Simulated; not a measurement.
KVF3: results and run times by method

The system is a crystal of composition KVF3. A run at the r²SCAN level (10 atoms, 12×12×4 k mesh) finished in 4.0 min, on 1 thread of an Intel Xeon 6975P-C (Granite Rapids). Every run below took under five minutes.

Starting cell: 10 atoms, space group P6_3/mmc, edges of 3.733, 3.733 and 12.502 Å, angles of 90°, 90° and 120°, 15.09 Å³ per atom. Relaxation of cell and atoms, run with an electronic-structure code. Further output: populations. Settings: plane waves to 420 eV with PAW; a 4×4×1 k mesh; spin-polarised. PBE took 24 s on 1 thread of an Intel Xeon 6975P-C (Granite Rapids). Result: relaxed volume 16.70 Å³/atom, gap 0.07 eV, net moment 6.00 μB.

Another cell: 10 atoms, space group P6_3/mmc, edges of 3.715, 3.715 and 13.984 Å, angles of 90°, 90° and 120°, 16.71 Å³ per atom. Single point with forces, stress and populations, computed with an electronic-structure code. Settings: plane waves to 500 eV with PAW; a 12×12×4 k mesh; spin-polarised. r²SCAN took 4.0 min on 1 thread of an Intel Xeon 6975P-C (Granite Rapids). Result: no gap, pressure −2.1 GPa, largest force 0.010 eV/Å, net moment 6.00 μB.

The r²SCAN run was launched with:
    dft run input.yaml --threads 1 --pin off --max-ram 2560MiB --backend cpu --events-out ev --progress --plain --runs-dir out

Each time is the wall time of a single run on a shared host, where other jobs can slow it. The program was a development build of December 2026, and later builds may differ in speed. With spin, its times can include a search for a lower state. Gaps are read on the k mesh, which can miss the band edges. Some runs may not have reached the lowest state. The results hold for the settings shown, and need not be converged.
